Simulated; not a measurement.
# What PBE and CCSD(T) cost for CH5B2Si

CH5B2Si has 9 atoms, and is taken here with a charge of −1 and with spin multiplicity 1. A run at the CCSD(T)/def2-TZVPPD level (244 basis functions) finished in 5.8 min, on 2 threads of an Intel Xeon Platinum 8488C (Sapphire Rapids). Every run below took under ten minutes.

Neighbour distances include: Si–C 1.61 Å, B–Si 1.99 Å, B–B 1.61 Å, C–H 1.07 Å. Single points, run with an electronic-structure code. Settings: def2-TZVPPD (244 functions). Hardware for each run: 2 threads of an Intel Xeon Platinum 8488C (Sapphire Rapids).
- PBE-D4: 3.2 s; energy −379.97539 hartree
- r²SCAN-D4: 6.0 s; energy −380.16998 hartree
- B3LYP-D4: 4.2 s; energy −380.30370 hartree
- PBE0-D4: 4.8 s; energy −380.01265 hartree, HOMO–LUMO gap 4.71 eV
- ωB97M-V: 12 s; energy −380.17815 hartree
- CCSD(T) (8 frozen orbitals): 5.8 min; energy −379.57996 hartree, correlation energy −0.60256 hartree

On like hardware and at like settings, r²SCAN-D4 took about 1.9 times as long as PBE-D4, ωB97M-V about 3.8 times and CCSD(T) about 110 times.

The CCSD(T) run was launched with `dft run in.yaml --threads 2 --pin off --events-out ev --progress --plain --max-ram 4352MiB`.

Each time is the wall time of a single run on a host shared with other jobs, which makes it rough. The program was a development build of December 2026, and later builds may differ in speed. Unless noted, its times include a search for a lower state from other starts. The results hold for the settings shown, and need not be converged.
